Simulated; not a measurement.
# The cost of calculations on C9H22O3Si

C9H22O3Si has 35 atoms, and is taken here with a charge of +1 and with spin multiplicity 2. A run at the PBE0-D4/def2-SVP level (296 basis functions) took 45 s, on 4 threads of an Arm Neoverse V1. Every run below took under a minute.

Neighbour distances include: Si–O 1.67 to 1.68 Å, Si–C 1.87 Å, C–O 1.41 to 1.42 Å, C–C 1.53 to 1.54 Å. Single points, computed with an electronic-structure code. Settings: def2-SVP (296 functions); unrestricted; no search from other starts. Hardware for each run: 4 threads of an Arm Neoverse V1.

| Method | Energy (hartree) | Wall time | Notes |
| --- | --- | --- | --- |
| PBE-D4 | −869.78210 | 18 s | started from an earlier run |
| PBE0-D4 | −869.85533 | 45 s |  |

No ratio is drawn from the two times, since the runs differ in settings.

The PBE0-D4 run was launched with `dft run in.yaml --threads 4 --pin off --events-out ev --progress --plain --max-ram 6963MiB`.

Times are wall-clock times, each measured once on a shared host, where other jobs can slow it. The times of the program are those of a development build of December 2026. Results belong to these settings; their convergence is not shown here.
